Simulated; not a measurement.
How long does CCSD(T) take for CH11NO2Si3?

CH11NO2Si3 (SMILES C[SiH2]O[SiH](N)O[SiH3]) has 18 atoms, and is taken here as neutral and with spin multiplicity 1. A run at the CCSD(T)/def2-SVP level (165 basis functions) took 13 s, on 4 threads of an AMD EPYC 9R45 (Zen 5). Every run below took under a minute.

Neighbour distances include: Si–O 1.65 to 1.67 Å, Si–N 1.72 Å, Si–C 1.88 Å, Si–H 1.48 to 1.49 Å. Single points, run with an electronic-structure code. Each one ran with 4 threads of an AMD EPYC 9R45 (Zen 5).

Method   Basis                       Energy (hartree)  Correlation energy (hartree)  Wall time  Notes
MP2      def2-TZVPP (404 functions)  −1116.87560       −1.22852                      4.2 s      19 frozen orbitals
CCSD(T)  def2-SVP (165 functions)    −1116.08936       −1.07410                      13 s       19 frozen orbitals

No cost ratio is given, since the runs differ in settings.

Another geometry was used too. Neighbour distances include: Si–O 1.62 Å, Si–N 1.72 Å, Si–C 1.90 Å, Si–H 1.45 to 1.47 Å. Single point, run with an electronic-structure code. Settings: def2-SVP (165 functions); no search from other starts. r²SCAN-D4 took 0.84 s on 4 threads of an AMD EPYC 9R45 (Zen 5). Result: energy −1117.93049 hartree.

The CCSD(T)/def2-SVP run was launched with:
    dft run input.yaml --threads 4 --pin off --max-ram 7830MiB --events-out events.jsonl --progress --plain --runs-dir runs

Times are wall-clock times, each measured once on a host shared with other jobs, which makes it rough. The times of the program are those of a development build of December 2026. Unless noted, its times include a search for a lower state from other starts. Results belong to these settings; their convergence is not shown here.
